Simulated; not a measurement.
Timings for BeI2: PBE, CCSD(T) and more

BeI2 has 3 atoms, and is taken here with a charge of +1 and with spin multiplicity 4, which need not be its ground state. A run at the CCSD(T)/def2-TZVPP level (119 basis functions) needed 15 s, on 4 threads of an Intel Xeon Platinum 8488C (Sapphire Rapids), building on an earlier run.

Neighbour distances: I–I 3.12 Å, Be–I 2.53 Å. Single points, computed with an electronic-structure code. Settings: unrestricted; no search from other starts; core potential; started from an earlier run. Hardware for each run: 4 threads of an Intel Xeon Platinum 8488C (Sapphire Rapids).

Method      Basis                       Energy (hartree)  Correlation energy (hartree)  Wall time  Notes
PBE-D4      def2-TZVP (119 functions)   −609.76278        –                             0.95 s
revPBE-D4   def2-TZVP (119 functions)   −609.90507        –                             0.90 s
r²SCAN-D4   def2-TZVP (119 functions)   −610.03419        –                             2.0 s
B3LYP-D4    def2-TZVP (119 functions)   −610.00403        –                             1.4 s
r²SCANh-D4  def2-TZVP (119 functions)   −610.01045        –                             2.4 s
ωB97M-V     def2-TZVP (119 functions)   −609.74466        –                             16 s
B2PLYP      def2-TZVP (119 functions)   −609.44996        –                             3.7 s      8 frozen orbitals
MP2         def2-TZVP (119 functions)   −608.63775        −0.99639                      1.6 s      8 frozen orbitals
RPA@PBE     def2-TZVP (119 functions)   −608.92891        −1.33594                      2.1 s      8 frozen orbitals
CCSD(T)     def2-TZVPP (119 functions)  −608.62070        −0.97934                      15 s       8 frozen orbitals

No ratio to PBE-D4/def2-TZVP is drawn for the higher levels, because of different settings or a start from an earlier run.

The CCSD(T)/def2-TZVPP run was launched with:
    dft run in.yaml --threads 4 --pin off --events-out ev --progress --plain --max-ram 3916MiB

Each time is the wall time of a single run on a host shared with other jobs, which makes it rough. The program was a development build of December 2026, and later builds may differ in speed. Results belong to these settings; their convergence is not shown here.
